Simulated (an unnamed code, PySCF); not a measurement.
# What CCSD(T) cost for C3H6S

C3H6S (SMILES C=C(C)S) has 10 atoms, and is taken here as neutral and with spin multiplicity 1. A run at the CCSD(T)/def2-SVP level (90 basis functions) needed 5.7 s in the unnamed code, on 1 thread of an AMD EPYC 9R14 (Zen 4).

Neighbour distances: C–S 1.78 Å, C–C 1.34 to 1.50 Å, S–H 1.35 Å, C–H 1.09 to 1.10 Å. Single points, run with the unnamed code. Hardware for each run: 1 thread of an AMD EPYC 9R14 (Zen 4).

| Method | Basis | Energy (hartree) | Correlation energy (hartree) | HOMO–LUMO gap (eV) | Dipole (D) | Wall time | Notes |
| --- | --- | --- | --- | --- | --- | --- | --- |
| PBE0 | def2-TZVPD (211 functions) | −515.86848 | – | 6.35 | 1.50 | 8.1 s | also forces |
| MP2 | def2-TZVPP (219 functions) | −515.34307 | −0.68277 | – | – | 6.9 s | 8 frozen orbitals |
| CCSD(T) | def2-SVP (90 functions) | −515.01128 | −0.61954 | – | – | 5.7 s | 8 frozen orbitals |

No ratio to PBE0/def2-TZVPD is drawn for MP2/def2-TZVPP or CCSD(T)/def2-SVP, since the runs differ in settings.

Another geometry was used too. Neighbour distances: C–S 1.77 Å, C–C 1.34 to 1.50 Å, S–H 1.35 Å, C–H 1.09 to 1.10 Å. Single points, run with PySCF 2.14.0 (with in-house routines). Settings: def2-TZVP (166 functions); density fitting. Each one ran with 1 thread of an Arm Neoverse V2.

| Method | Energy (hartree) | HOMO–LUMO gap (eV) | Dipole (D) |
| --- | --- | --- | --- |
| LDA | −513.67559 | 4.45 | 0.67 |
| HF | −514.65845 | 12.37 | 0.90 |
| HSE06 | −515.89511 | 5.79 | 0.75 |

The CCSD(T)/def2-SVP run was launched with `dft run input.yaml --threads 1 --pin off --max-ram 2610MiB --events-out events.jsonl --progress --plain --runs-dir runs`.

Times are wall-clock times, each measured once on a shared host, where other jobs can slow it. The times of the unnamed code are those of a development build of December 2026. Unless noted, its times include a search for a lower state from other starts. Results belong to these settings; their convergence is not shown here.
